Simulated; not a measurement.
# C4H6N2SSe at 2 levels of theory: results, times and hardware

C4H6N2SSe (SMILES CCSc1nc[se]n1) has 14 atoms, and is taken here as neutral and with spin multiplicity 1. A run at the r²SCAN-D4/def2-SVP level (164 basis functions) needed 2.7 s, on 4 threads of an Arm Neoverse V2. Every run below took under ten seconds.

Neighbour distances include: N–Se 1.78 Å, C–Se 1.86 Å, C–S 1.73 to 1.84 Å, C–N 1.29 to 1.36 Å. Single points, run with an electronic-structure code. Hardware for each run: 4 threads of an Arm Neoverse V2.
- r²SCAN-D4 (def2-SVP, 164 functions; no search from other starts): 2.7 s; energy −3064.47240 hartree
- HF (STO-3G, 63 functions): 0.34 s; energy −3027.31028 hartree

No cost ratio is given, since the runs differ in settings.

The r²SCAN-D4/def2-SVP run was launched with `dft run input.yaml --threads 4 --pin off --max-ram 7830MiB --events-out events.jsonl --progress --plain --runs-dir runs`.

Times are wall-clock times, each measured once on a shared host, where other jobs can slow it. The program was a development build of December 2026, and later builds may differ in speed. Unless noted, its times include a search for a lower state from other starts. The results hold for the settings shown, and need not be converged.
